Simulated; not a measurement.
# Timings for C2H8GeOSi2: r²SCAN, CCSD(T) and more

C2H8GeOSi2 (SMILES C=[C]1[SiH2][SiH2][O][GeH2]1) has 14 atoms, and is taken here as neutral and with spin multiplicity 1. A run at the CCSD(T)/def2-SVP level (150 basis functions) needed 29 s, on 4 threads of an Arm Neoverse V1. Every run below took under a minute.

Neighbour distances include: Ge–O 1.80 Å, Ge–C 1.96 Å, Si–Si 2.37 Å, Si–O 1.68 Å. Single points, computed with an electronic-structure code. Each run used 4 threads of an Arm Neoverse V1.
- MP2 (def2-TZVPP, 337 functions; 22 frozen orbitals): 11 s; energy −2809.66373 hartree, correlation energy −1.05001 hartree
- CCSD(T) (def2-SVP, 150 functions; 22 frozen orbitals): 29 s; energy −2808.91151 hartree, correlation energy −0.95409 hartree

No ratio is drawn from the two times, since the runs differ in settings.

Another geometry was used too. Neighbour distances include: Ge–O 1.77 Å, Ge–C 1.97 Å, Si–Si 2.32 Å, Si–O 1.64 Å. Single point, computed with an electronic-structure code. Settings: def2-SVP (150 functions); no search from other starts. r²SCAN-D4 took 2.2 s on 4 threads of an Arm Neoverse V1. Result: energy −2811.55352 hartree.

The CCSD(T)/def2-SVP run was launched with `dft run input.yaml --threads 4 --pin off --max-ram 7830MiB --events-out events.jsonl --progress --plain --runs-dir runs`.

Times are wall-clock times, each measured once on a shared host, where other jobs can slow it. The times of the program are those of a development build of December 2026. Unless noted, its times include a search for a lower state from other starts. Results belong to these settings; their convergence is not shown here.
